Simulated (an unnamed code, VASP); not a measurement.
# Si23AsO48 at 3 levels of theory: results, times and hardware

The system is a supercell of composition Si23AsO48 with a charge of −1 per cell. A run at the HSE06 level (72 atoms, 1×1×1 k mesh) took 7.8 min in VASP, on one NVIDIA H100 GPU and 4 MPI ranks on an AMD EPYC 7R13 (Zen 3).

Cell: 72 atoms, edges of 10.042, 10.042 and 11.019 Å, angles of 90°, 90° and 120°, 13.36 Å³ per atom. Single points with forces and stress, computed with VASP 6.6.1. Settings: a 1×1×1 k mesh; no spin polarisation.

| Method | Basis | Largest force (eV/Å) | Wall time | Hardware | Notes |
| --- | --- | --- | --- | --- | --- |
| PBE | PAW (As, O, Si), 520 eV | 0.175 | 6.4 min | 1 MPI rank, AMD EPYC (Zen 5) |  |
| r²SCAN | PAW (As, O, Si), 580 eV | 0.420 | 20 min | 1 MPI rank, AMD EPYC (Zen 5) |  |
| HSE06 | PAW (As, O, Si), 520 eV | 0.616 | 7.8 min | 1 × NVIDIA H100 + 4 MPI ranks, AMD EPYC 7R13 (Zen 3) | PRECFOCK = Fast |

No ratio to PBE is drawn for r²SCAN or HSE06, since the runs differ in hardware or settings. The times of r²SCAN and HSE06 include a first step with PBE, which took 6.0 min and 2.0 min. A busy host probably lengthened the run of HSE06.

The cell is the same as above. Single points with forces, computed with the unnamed code. Settings: no spin polarisation. Hardware for each run: 8 threads of an Intel Xeon 6975P-C (Granite Rapids).

| Method | Basis | k mesh | Gap (eV) | Largest force (eV/Å) | Notes |
| --- | --- | --- | --- | --- | --- |
| PBE | PAW (an earlier set), 420 eV | 2×2×2 shifted | 3.73 | 0.042 | started from an earlier run; also populations and analysis of states |
| r²SCAN | PAW (an earlier set), 500 eV | 1×1×1 | 3.88 | 0.527 |  |
| HSE06 | PAW (an earlier set), 420 eV | 1×1×1 | 4.78 | 0.753 | started from an earlier run; also populations and analysis of states |

No ratio to PBE is drawn for r²SCAN or HSE06, since the runs differ in settings.

Each step of the HSE06 (VASP) run was launched with `mpirun -np 4 vasp_gam > vasp.out`.

Times are wall-clock times, each measured once on a shared host, where other jobs can slow it. Other jobs may have used the GPU too. The unnamed code was a development build of December 2026. Gaps lie between the cell's highest filled and lowest empty level on the k mesh. The 1×1×1 mesh is coarse, and a denser one would cost more. Results belong to these settings; their convergence is not shown here.
